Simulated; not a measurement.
# CBrISi at 4 levels of theory: results, times and hardware

CBrISi (SMILES Br[Si]#CI) has 4 atoms, and is taken here as neutral and with spin multiplicity 1. A run at the CCSD(T)/def2-SVP level (90 basis functions) took 13 s, on 1 thread of an Intel Xeon 6975P-C (Granite Rapids). Every run below took under a minute.

Neighbour distances: C–I 1.98 Å, Si–Br 2.23 Å, Si–C 1.70 Å. Single points, computed with an electronic-structure code. Settings: core potential. Each one ran with 1 thread of an Intel Xeon 6975P-C (Granite Rapids).
- PBE0 (def2-TZVPD, 196 functions; also forces): 8.7 s; energy −3198.93843 hartree, HOMO–LUMO gap 2.51 eV, dipole 1.65 D
- MP2 (def2-TZVPP, 171 functions; 19 frozen orbitals): 11 s; energy −3196.80757 hartree, correlation energy −1.01794 hartree
- CCSD(T) (def2-SVP, 90 functions; 19 frozen orbitals): 13 s; energy −3195.92148 hartree, correlation energy −0.60882 hartree

No ratio to PBE0/def2-TZVPD is drawn for MP2/def2-TZVPP or CCSD(T)/def2-SVP, since the runs differ in settings.

Another geometry was used too. Neighbour distances: C–I 2.14 Å, Si–Br 2.21 Å, Si–C 1.72 Å. Single point, computed with an electronic-structure code. Settings: def2-SVP (90 functions); no search from other starts; core potential. r²SCAN-D4 took 1.4 s on 1 thread of an Intel Xeon 6975P-C (Granite Rapids). Result: energy −3198.96051 hartree.

The CCSD(T)/def2-SVP run was launched with `dft run input.yaml --threads 1 --pin off --max-ram 2610MiB --events-out events.jsonl --progress --plain --runs-dir runs`.

Each time is the wall time of a single run on a shared host, where other jobs can slow it. The program was a development build of December 2026, and later builds may differ in speed. Unless noted, its times include a search for a lower state from other starts. Results belong to these settings; their convergence is not shown here.
